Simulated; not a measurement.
# C3H10Sn at 7 levels of theory: results, times and hardware

C3H10Sn has 14 atoms, and is taken here as neutral and with spin multiplicity 1. A run at the CCSD(T)/def2-SVP level (118 basis functions) needed 9.0 s, on 4 threads of an Arm Neoverse V2, building on an earlier run. Every run below took under ten seconds.

Neighbour distances: Sn–C 2.17 to 2.19 Å, C–C 1.53 Å, Sn–H 1.74 Å, C–H 1.11 Å. Single points, computed with an electronic-structure code. Settings: no search from other starts; core potential; started from an earlier run. Hardware for each run: 4 threads of an Arm Neoverse V2.

| Method | Basis | Energy (hartree) | Correlation energy (hartree) | HOMO–LUMO gap (eV) | Wall time | Notes |
| --- | --- | --- | --- | --- | --- | --- |
| LDA | def2-TZVP (203 functions) | −333.14300 | – | 6.01 | 0.90 s |  |
| revPBE-D4 | def2-TZVP (203 functions) | −334.69444 | – | 6.08 | 1.5 s |  |
| B97M-V | def2-TZVP (203 functions) | −334.66276 | – | 6.43 | 7.0 s |  |
| r²SCAN-D4 | def2-TZVP (203 functions) | −334.66041 | – | 6.76 | 2.9 s |  |
| PBE0-D4 | def2-TZVP (203 functions) | −334.51784 | – | 7.92 | 2.3 s |  |
| MP2 | def2-TZVP (203 functions) | −333.64430 | −0.85110 | – | 1.9 s | 7 frozen orbitals |
| CCSD(T) | def2-SVP (118 functions) | −333.30279 | −0.64690 | – | 9.0 s | 7 frozen orbitals |

No ratio to LDA/def2-TZVP is drawn for the higher levels, because of different settings or a start from an earlier run.

The CCSD(T)/def2-SVP run was launched with `dft run in.yaml --threads 4 --pin off --events-out ev --progress --plain --max-ram 4787MiB`.

Each time is the wall time of a single run on a host shared with other jobs, which makes it rough. The program was a development build of December 2026, and later builds may differ in speed. The results hold for the settings shown, and need not be converged.
